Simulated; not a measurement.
# The cost of calculations on C3H8BN

C3H8BN (SMILES NC1CBC1) has 13 atoms, and is taken here as neutral and with spin multiplicity 1. A run at the CCSD(T)/def2-TZVPP level (267 basis functions) took 4.4 min, on 4 threads of an Arm Neoverse N1.

Neighbour distances include: C–N 1.45 Å, C–C 1.55 Å, B–C 1.57 Å, N–H 1.01 Å. Single points, computed with an electronic-structure code. Hardware for each run: 4 threads of an Arm Neoverse N1.

| Method | Basis | Energy (hartree) | Correlation energy (hartree) | HOMO–LUMO gap (eV) | Dipole (D) | Wall time | Notes |
| --- | --- | --- | --- | --- | --- | --- | --- |
| LDA | def2-TZVPP (267 functions) | −196.90774 | – | 3.28 | – | 2.1 s |  |
| BLYP-D4 | def2-TZVPP (267 functions) | −198.67821 | – | 3.46 | – | 3.6 s |  |
| B97M-V | def2-TZVPP (267 functions) | −198.77139 | – | 4.20 | – | 15 s |  |
| r²SCAN-D4 | def2-TZVPP (267 functions) | −198.64097 | – | 4.08 | 1.34 | 8.5 s | also forces |
| HSE06-D4 | def2-TZVPP (267 functions) | −198.51375 | – | 5.05 | – | 4.9 s |  |
| LC-ωPBE | def2-TZVPP (267 functions) | −198.63764 | – | 10.96 | – | 4.4 s |  |
| PBE0-D4 | def2-TZVPP (267 functions) | −198.52663 | – | 5.84 | – | 4.5 s |  |
| PBE-QIDH | def2-TZVPP (267 functions) | −198.49013 | – | – | – | 9.0 s | 5 frozen orbitals |
| MP2 | def2-QZVPP (525 functions) | −198.30581 | −0.87496 | – | – | 41 s | 5 frozen orbitals |
| RPA@PBE | def2-TZVPP (267 functions) | −198.74319 | −1.36774 | – | – | 10 s | 5 frozen orbitals |
| CCSD(T) | def2-TZVPP (267 functions) | −198.32303 | −0.90148 | – | – | 4.4 min | 5 frozen orbitals |

With matching settings and hardware, PBE-QIDH/def2-TZVPP took about 4.4 times as long as LDA/def2-TZVPP, RPA@PBE/def2-TZVPP about 4.9 times and CCSD(T)/def2-TZVPP about 130 times. No ratio to LDA/def2-TZVPP is drawn for r²SCAN-D4/def2-TZVPP or MP2/def2-QZVPP, since the runs differ in settings.

Each time is the wall time of a single run on a host shared with other jobs, which makes it rough. The program was a development build of December 2026, and later builds may differ in speed. Unless noted, its times include a search for a lower state from other starts. The results hold for the settings shown, and need not be converged.
